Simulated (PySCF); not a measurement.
# What CAM-B3LYP and PBE0 cost for C2H10BeN2

C2H10BeN2 has 15 atoms, and is taken here with a charge of +2 and with spin multiplicity 1. An NMR calculation at the PBE0/pcSseg-1 level (130 basis functions) finished in 10 s in PySCF, on 1 thread of an Arm Neoverse V1. Every run below took under a minute.

Neighbour distances include: C–N 1.27 to 1.51 Å, Be–N 1.65 Å, N–H 1.02 to 1.03 Å, C–H 1.09 to 1.10 Å. No bond of normal length joins CH6BeN and CH4N, which come within 37.10 Å. TDDFT calculation with polarisability, computed with PySCF 2.14.0 (with in-house routines). Settings: def2-SVPD (172 functions); density fitting. CAM-B3LYP (6 singlets and 2 triplets) took 18 s on 1 thread of an Arm Neoverse V1. Result: lowest singlet excitation 7.13 eV, HOMO–LUMO gap 8.50 eV.

The geometry is the same as above. NMR calculation with field gradients, computed with PySCF 2.14.0 (with in-house routines). Settings: pcSseg-1 (130 functions); density fitting. PBE0 took 10 s on 1 thread of an Arm Neoverse V1. Result: mean C shielding 74.3 ppm, mean H shielding 25.63 ppm, HOMO–LUMO gap 5.88 eV.

Each time is the wall time of a single run on a host shared with other jobs, which makes it rough. The results hold for the settings shown, and need not be converged.
